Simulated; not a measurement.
# InBr3: results and run times by method

InBr3 has 4 atoms, and is taken here with a charge of −1 and with spin multiplicity 2. A run at the PBE0-D4/def2-TZVPD level (227 basis functions) took 22 s, on 2 threads of an Arm Neoverse V2, building on an earlier run. Every run below took under a minute.

Neighbour distances: In–Br 2.46 Å. Single points, computed with an electronic-structure code. Settings: def2-TZVPD (227 functions); unrestricted; no search from other starts; core potential; started from an earlier run. Hardware for each run: 2 threads of an Arm Neoverse V2.

| Method | Energy (hartree) | Wall time |
| --- | --- | --- |
| PBE-D4 | −7911.68202 | 12 s |
| r²SCAN-D4 | −7912.86360 | 27 s |
| PBE0-D4 | −7911.94733 | 22 s |

No ratio to PBE-D4 is drawn for r²SCAN-D4 or PBE0-D4, because of a start from an earlier run. The highest filled level lies above zero in at least one run, where the extra charge is then held only by the finite basis.

The PBE0-D4 run was launched with `dft run in.yaml --threads 2 --pin off --events-out ev --progress --plain --max-ram 4352MiB`.

Times are wall-clock times, each measured once on a host shared with other jobs, which makes it rough. The program was a development build of December 2026, and later builds may differ in speed. Results belong to these settings; their convergence is not shown here.
